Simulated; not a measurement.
# The cost of calculations on C5H5BN2

C5H5BN2 (SMILES Bn1ccc(C#C)n1) has 13 atoms, and is taken here as neutral and with spin multiplicity 1. A run at the CCSD(T)/def2-SVP level (137 basis functions) needed 75 s, on 2 threads of an Intel Xeon at 2.5 GHz (Skylake/Cascade Lake). Every run below took under five minutes.

Neighbour distances include: N–N 1.37 Å, C–N 1.32 to 1.39 Å, C–C 1.21 to 1.44 Å, B–N 1.43 Å. Single points, computed with an electronic-structure code. Each run used 2 threads of an Intel Xeon at 2.5 GHz (Skylake/Cascade Lake).

| Method | Basis | Energy (hartree) | Correlation energy (hartree) | Wall time | Notes |
| --- | --- | --- | --- | --- | --- |
| MP2 | def2-TZVPP (318 functions) | −327.14136 | −1.26557 | 44 s | 8 frozen orbitals |
| CCSD(T) | def2-SVP (137 functions) | −326.64057 | −1.12964 | 75 s | 8 frozen orbitals |

No ratio is drawn from the two times, since the runs differ in settings.

Another geometry was used too. Neighbour distances include: N–N 1.35 Å, C–N 1.31 to 1.38 Å, C–C 1.20 to 1.43 Å, B–N 1.41 Å. Single point, computed with an electronic-structure code. Settings: def2-SVP (137 functions); no search from other starts. r²SCAN-D4 took 7.8 s on 2 threads of an Intel Xeon at 2.5 GHz (Skylake/Cascade Lake). Result: energy −327.37725 hartree, HOMO–LUMO gap 4.02 eV.

The CCSD(T)/def2-SVP run was launched with `dft run input.yaml --threads 2 --pin off --max-ram 5220MiB --events-out events.jsonl --progress --plain --runs-dir runs`.

Times are wall-clock times, each measured once on a host shared with other jobs, which makes it rough. The program was a development build of December 2026, and later builds may differ in speed. Unless noted, its times include a search for a lower state from other starts. Results belong to these settings; their convergence is not shown here.
